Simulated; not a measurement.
The cost of calculations on CH7BOSSi

CH7BOSSi (SMILES CSBO[SiH3]) has 12 atoms, and is taken here as neutral and with spin multiplicity 1. A run at the CCSD(T)/def2-TZVPP level (275 basis functions) took 3.0 min, on 4 threads of an Arm Neoverse V1. Every run below took under five minutes.

Neighbour distances include: C–S 1.81 Å, Si–O 1.65 Å, B–S 1.80 Å, B–O 1.35 Å. Single points, computed with an electronic-structure code. Hardware for each run: 4 threads of an Arm Neoverse V1.

Method      Basis                       Energy (hartree)  Correlation energy (hartree)  HOMO–LUMO gap (eV)  Dipole (D)  Wall time  Notes
BLYP-D4     def2-TZVPP (275 functions)  −830.21808        –                             5.03                –           2.5 s
revPBE-D4   def2-TZVPP (275 functions)  −830.10217        –                             5.08                –           2.3 s
B97M-V      def2-TZVPP (275 functions)  −830.07443        –                             5.67                –           11 s
r²SCAN-D4   def2-TZVPP (275 functions)  −830.12695        –                             5.60                1.05        5.5 s      also forces
HF          pcseg-2 (256 functions)     −828.14107        –                             –                   1.09        3.1 s      also forces
HSE06-D4    def2-TZVPP (275 functions)  −829.81204        –                             6.37                –           3.8 s
PBE0-D4     def2-TZVPP (275 functions)  −829.83465        –                             7.15                –           3.4 s
r²SCAN0-D4  def2-TZVPP (275 functions)  −830.10524        –                             7.51                –           6.0 s
PBE-QIDH    def2-TZVPP (275 functions)  −829.64037        –                             –                   –           6.0 s      13 frozen orbitals
MP2         def2-QZVPP (521 functions)  −829.05167        −0.87343                      –                   –           25 s       13 frozen orbitals
RPA@PBE     def2-TZVPP (275 functions)  −829.47662        −1.39130                      –                   –           6.0 s      13 frozen orbitals
CCSD(T)     def2-TZVPP (275 functions)  −829.05319        −0.90252                      –                   –           3.0 min    13 frozen orbitals

At the same numerical settings on the same kind of machine, PBE-QIDH/def2-TZVPP took about 2.4 times as long as BLYP-D4/def2-TZVPP, RPA@PBE/def2-TZVPP about 2.4 times and CCSD(T)/def2-TZVPP about 72 times. No ratio to BLYP-D4/def2-TZVPP is drawn for r²SCAN-D4/def2-TZVPP or MP2/def2-QZVPP, since the runs differ in settings.

The CCSD(T)/def2-TZVPP run was launched with:
    dft run in.yaml --threads 4 --pin off --events-out ev --progress --plain --max-ram 10444MiB

Each time is the wall time of a single run on a host shared with other jobs, which makes it rough. The program was a development build of December 2026, and later builds may differ in speed. Unless noted, its times include a search for a lower state from other starts. Results belong to these settings; their convergence is not shown here.
